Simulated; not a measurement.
# Timings for C2H4FNO: BLYP, CCSD(T) and more

C2H4FNO (SMILES N=C(F)CO) has 9 atoms, and is taken here as neutral and with spin multiplicity 1. A run at the CCSD(T)/def2-TZVPP level (211 basis functions) took 2.3 min, on 2 threads of an Arm Neoverse V1. Every run below took under five minutes.

Neighbour distances include: C–F 1.34 Å, C–O 1.40 Å, C–N 1.24 Å, C–C 1.50 Å. Single points, computed with an electronic-structure code. Each run used 2 threads of an Arm Neoverse V1.

| Method | Basis | Energy (hartree) | Correlation energy (hartree) | HOMO–LUMO gap (eV) | Dipole (D) | Wall time | Notes |
| --- | --- | --- | --- | --- | --- | --- | --- |
| BLYP-D4 | def2-TZVPP (211 functions) | −308.49797 | – | 5.89 | – | 2.6 s |  |
| revPBE-D4 | def2-TZVPP (211 functions) | −308.47553 | – | 5.90 | – | 2.6 s |  |
| B97M-V | def2-TZVPP (211 functions) | −308.48399 | – | 6.74 | – | 9.5 s |  |
| r²SCAN-D4 | def2-TZVPP (211 functions) | −308.39959 | – | 6.46 | 2.93 | 5.5 s | also forces |
| HF | x2c-TZVPPall (211 functions) | −307.12528 | – | – | – | 13 s |  |
| HSE06-D4 | def2-TZVPP (211 functions) | −308.21103 | – | 7.80 | – | 3.4 s |  |
| PBE0-D4 | def2-TZVPP (211 functions) | −308.22570 | – | 8.60 | – | 3.1 s |  |
| ωB97X-V | def2-TZVPP (211 functions) | −308.45249 | – | 13.32 | – | 9.0 s |  |
| PBE-QIDH | def2-TZVPP (211 functions) | −308.17655 | – | – | – | 6.5 s | 5 frozen orbitals |
| MP2 | def2-QZVPP (405 functions) | −308.03374 | −1.09126 | – | – | 23 s | 5 frozen orbitals |
| RPA@PBE | def2-TZVPP (211 functions) | −308.43884 | −1.56778 | – | – | 6.5 s | 5 frozen orbitals |
| CCSD(T) | def2-TZVPP (211 functions) | −308.00034 | −1.07173 | – | – | 2.3 min | 5 frozen orbitals |

At the same numerical settings on the same kind of machine, PBE-QIDH/def2-TZVPP took about 2.5 times as long as BLYP-D4/def2-TZVPP, RPA@PBE/def2-TZVPP about 2.5 times and CCSD(T)/def2-TZVPP about 53 times. No ratio to BLYP-D4/def2-TZVPP is drawn for r²SCAN-D4/def2-TZVPP or MP2/def2-QZVPP, since the runs differ in settings.

The CCSD(T)/def2-TZVPP run was launched with `dft run in.yaml --threads 2 --pin off --events-out ev --progress --plain --max-ram 4352MiB`.

Times are wall-clock times, each measured once on a host shared with other jobs, which makes it rough. The program was a development build of December 2026, and later builds may differ in speed. Unless noted, its times include a search for a lower state from other starts. The results hold for the settings shown, and need not be converged.
